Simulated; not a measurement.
# C6H7FN: results and run times by method

C6H7FN (SMILES FCc1cc[nH+]cc1) has 15 atoms, and is taken here with a charge of +1 and with spin multiplicity 1. A run at the CCSD(T)/def2-SVP level (147 basis functions) needed 41 s, on 4 threads of an Arm Neoverse V1. Every run below took under a minute.

Neighbour distances include: C–F 1.36 Å, C–N 1.35 Å, C–C 1.38 to 1.50 Å, N–H 1.02 Å. Single points, run with an electronic-structure code. Each one ran with 4 threads of an Arm Neoverse V1.

| Method | Basis | Energy (hartree) | Correlation energy (hartree) | Wall time | Notes |
| --- | --- | --- | --- | --- | --- |
| MP2 | def2-TZVPP (346 functions) | −386.48298 | −1.38111 | 10 s | 8 frozen orbitals |
| CCSD(T) | def2-SVP (147 functions) | −385.87364 | −1.21098 | 41 s | 8 frozen orbitals |

No ratio is drawn from the two times, since the runs differ in settings.

Another geometry was used too. Neighbour distances include: C–F 1.36 Å, C–N 1.34 Å, C–C 1.38 to 1.49 Å, N–H 1.02 Å. Single point, run with an electronic-structure code. Settings: def2-SVP (147 functions); no search from other starts. r²SCAN-D4 took 1.9 s on 4 threads of an Arm Neoverse V1. Result: energy −386.70551 hartree.

The CCSD(T)/def2-SVP run was launched with `dft run input.yaml --threads 4 --pin off --max-ram 7830MiB --events-out events.jsonl --progress --plain --runs-dir runs`.

Each time is the wall time of a single run on a shared host, where other jobs can slow it. The times of the program are those of a development build of December 2026. Unless noted, its times include a search for a lower state from other starts. Results belong to these settings; their convergence is not shown here.
